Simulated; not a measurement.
The cost of calculations on MgZnS

The system is a crystal of composition MgZnS. A run at the r²SCAN level (6 atoms, 8×8×4 k mesh) needed 12 s, on 1 thread of an Intel Xeon 6975P-C (Granite Rapids). Every run below took under a minute.

Cell: 6 atoms, space group P4/nmm, edges of 3.629, 3.629 and 8.665 Å, angles of 90°, 19.02 Å³ per atom. Single points with forces and stress, run with an electronic-structure code. Settings: an 8×8×4 k mesh; no spin polarisation. Each one ran with 1 thread of an Intel Xeon 6975P-C (Granite Rapids).

Method  Basis        Gap (eV)  Pressure (GPa)  Largest force (eV/Å)  Wall time  Notes
PBE     PAW, 420 eV  none      0.0             0.005                 47 s       also bands on a path, DOS, Bader charges, populations and fields on a grid
r²SCAN  PAW, 500 eV  none      −1.7            0.081                 12 s

No ratio is drawn from the two times, since the runs differ in settings.

The r²SCAN run was launched with:
    dft run input.yaml --threads 1 --pin off --max-ram 2560MiB --backend cpu --events-out ev --progress --plain --runs-dir out

Times are wall-clock times, each measured once on a shared host, where other jobs can slow it. The times of the program are those of a development build of December 2026. Results belong to these settings; their convergence is not shown here.
